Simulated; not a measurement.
# Cd4O3: results and run times by method

Cd4O3 has 7 atoms, and is taken here with a charge of +1 and with spin multiplicity 2. A run at the RPA@PBE/def2-TZVP level (253 basis functions) took 29 s, on 4 threads of an Arm Neoverse V1, building on an earlier run.

Neighbour distances: Cd–Cd 2.70 to 3.18 Å, Cd–O 2.02 to 2.49 Å, O–O 1.30 Å. Single points, computed with an electronic-structure code. Settings: def2-TZVP (253 functions); unrestricted; no search from other starts; core potential; started from an earlier run. Each one ran with 4 threads of an Arm Neoverse V1.

| Method | Energy (hartree) | Correlation energy (hartree) | Wall time | Notes |
| --- | --- | --- | --- | --- |
| LDA | −893.79066 | – | 6.5 s |  |
| PBE-D4 | −896.34080 | – | 10 s | also forces |
| r²SCAN-D4 | −896.65186 | – | 27 s |  |
| HSE06-D4 | −896.24511 | – | 25 s |  |
| PBE0-D4 | −896.25766 | – | 35 s |  |
| MP2 | −894.52187 | −2.70644 | 32 s | 3 frozen orbitals |
| RPA@PBE | −895.32605 | −3.67720 | 29 s | 3 frozen orbitals |

No ratio to PBE-D4 is drawn for the higher levels, since the runs differ in settings.

The RPA@PBE run was launched with `dft run in.yaml --threads 4 --pin off --events-out ev --progress --plain --max-ram 4787MiB`.

Times are wall-clock times, each measured once on a host shared with other jobs, which makes it rough. The program was a development build of December 2026, and later builds may differ in speed. The results hold for the settings shown, and need not be converged.
